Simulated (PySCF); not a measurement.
# Timings for TaH2OF5: PBE, CCSD(T) and more

TaH2OF5 has 9 atoms, and is taken here as neutral and with spin multiplicity 1. A run at the CCSD(T)/def2-SVP level (126 basis functions) finished in 12 min in PySCF, on 2 threads of an Intel Xeon Platinum 8259CL (Cascade Lake).

Neighbour distances include: Ta–F 1.84 to 2.21 Å, Ta–O 2.04 Å, Ta–H 2.22 Å, F–H 1.07 Å. The geometry comes from a search for a transition state. Single points, computed with PySCF 2.14.0. Settings: density fitting; core potential. Hardware for each run: 2 threads of an Intel Xeon Platinum 8259CL (Cascade Lake).

| Method | Basis | Energy (hartree) | Correlation energy (hartree) | HOMO–LUMO gap (eV) | Dipole (D) | Wall time | Notes |
| --- | --- | --- | --- | --- | --- | --- | --- |
| PBE-D4 | def2-TZVPP (270 functions) | −632.78790 | – | 5.77 | 2.34 | 52 s |  |
| SVWN5 | def2-TZVPP (270 functions) | −629.52314 | – | 5.73 | 2.42 | 39 s |  |
| r²SCAN-D4 | def2-TZVPP (270 functions) | −633.09874 | – | 6.31 | 2.41 | 96 s |  |
| B3LYP-D4 | def2-TZVPP (270 functions) | −633.31915 | – | 7.87 | 2.45 | 39 s |  |
| PBE0-D4 | def2-TZVPP (270 functions) | −632.72279 | – | 8.43 | 2.46 | 38 s |  |
| ωB97M-V | def2-TZVPP (270 functions) | −633.06401 | – | 13.17 | 2.44 | 3.0 min |  |
| PBE-QIDH | def2-TZVPP (270 functions) | −632.56438 | – | – | – | 36 s | 6 frozen orbitals |
| MP2 | def2-TZVPP (270 functions) | −632.14681 | −1.93315 | – | – | 15 s | 6 frozen orbitals |
| CCSD(T) | def2-SVP (126 functions) | −630.92142 | −1.47143 | – | – | 12 min | 6 frozen orbitals |

At the same numerical settings on the same kind of machine, PBE0-D4/def2-TZVPP took about 0.73 times as long as PBE-D4/def2-TZVPP, PBE-QIDH/def2-TZVPP about 0.70 times and MP2/def2-TZVPP about 0.29 times. A ratio under one can come from fewer iterations or a quieter host. No ratio to PBE-D4/def2-TZVPP is drawn for r²SCAN-D4/def2-TZVPP, ωB97M-V/def2-TZVPP or CCSD(T)/def2-SVP, because of different settings or possibly different loads on the hosts.

The CCSD(T)/def2-SVP run was launched with `python input.py`.

Each time is the wall time of a single run on a host shared with other jobs, which makes it rough. The results hold for the settings shown, and need not be converged.
